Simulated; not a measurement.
# How long does PBE0 take for C6H4F?

C6H4F has 11 atoms, and is taken here with a charge of −1 and with spin multiplicity 1. A run at the PBE0-D4/def2-SVPD level (175 basis functions) needed 2.0 s, on 4 threads of an Arm Neoverse V2. Every run below took under a minute.

Neighbour distances: C–F 1.39 Å, C–C 1.38 to 1.41 Å, C–H 1.09 Å. Single points, computed with an electronic-structure code. Hardware for each run: 4 threads of an Arm Neoverse V2.

| Method | Basis | Energy (hartree) | Wall time | Notes |
| --- | --- | --- | --- | --- |
| LDA | def2-TZVPPD | −328.23353 | 2.5 s |  |
| PBE-D4 | def2-TZVPPD | −330.60566 | 4.0 s |  |
| r²SCAN-D4 | def2-TZVPPD | −330.81057 | 7.4 s |  |
| B3LYP-D4 | def2-TZVPPD | −331.00896 | 5.1 s |  |
| PBE0-D4 | def2-SVPD (175 functions) | −330.26482 | 2.0 s |  |
| ωB97M-V | def2-TZVPPD | −330.87206 | 16 s |  |
| B2PLYP | def2-TZVPPD | −330.72853 | 13 s | 7 frozen orbitals |

At the same numerical settings on the same kind of machine, r²SCAN-D4/def2-TZVPPD took about 1.9 times as long as PBE-D4/def2-TZVPPD, ωB97M-V/def2-TZVPPD about 4.1 times and B2PLYP/def2-TZVPPD about 3.2 times. No ratio to PBE-D4/def2-TZVPPD is drawn for PBE0-D4/def2-SVPD, since the runs differ in settings.

The PBE0-D4/def2-SVPD run was launched with `dft run input.yaml --threads 4 --pin off --max-ram 10240MiB --backend cpu --events-out ev --progress --plain --runs-dir out`.

Each time is the wall time of a single run on a shared host, where other jobs can slow it. The times of the program are those of a development build of December 2026. Unless noted, its times include a search for a lower state from other starts. Results belong to these settings; their convergence is not shown here.
